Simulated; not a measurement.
# C2FNaO at 3 levels of theory: results, times and hardware

C2FNaO has 5 atoms, and is taken here with a charge of −1 and with spin multiplicity 2. A run at the PBE0/def2-TZVPD level (189 basis functions) needed 19 s, on 1 thread of an AMD EPYC (Zen 3).

Neighbour distances include: Na–O 2.54 Å, Na–C 2.50 to 2.58 Å, C–F 1.42 Å, C–O 1.24 Å. Single points, computed with an electronic-structure code. Settings: unrestricted. Each one ran with 2 threads of an Arm Neoverse V1.

| Method | Basis | Energy (hartree) | Wall time | Notes |
| --- | --- | --- | --- | --- |
| r²SCAN-D4 | def2-SVPD (104 functions) | −413.14100 | 3.9 s | no search from other starts |
| HF | STO-3G (29 functions) | −406.08652 | 0.28 s |  |

No ratio is drawn from the two times, since the runs differ in settings. ⟨S²⟩ of the unrestricted determinant reaches 1.02, against 0.75 for a pure spin state.

Another geometry was used too. Neighbour distances include: Na–O 2.45 Å, Na–C 2.37 to 2.41 Å, C–F 1.34 Å, C–O 1.22 Å. Single point, run with an electronic-structure code. Settings: def2-TZVPD (189 functions); unrestricted; no search from other starts. PBE0 took 19 s on 1 thread of an AMD EPYC (Zen 3). Result: energy −413.27047 hartree.

The PBE0/def2-TZVPD run was launched with `dft run input.yaml --threads 1 --pin off --max-ram 2610MiB --events-out events.jsonl --progress --plain --runs-dir runs`.

Times are wall-clock times, each measured once on a host shared with other jobs, which makes it rough. The times of the program are those of a development build of December 2026. Unless noted, its times include a search for a lower state from other starts. Results belong to these settings; their convergence is not shown here.
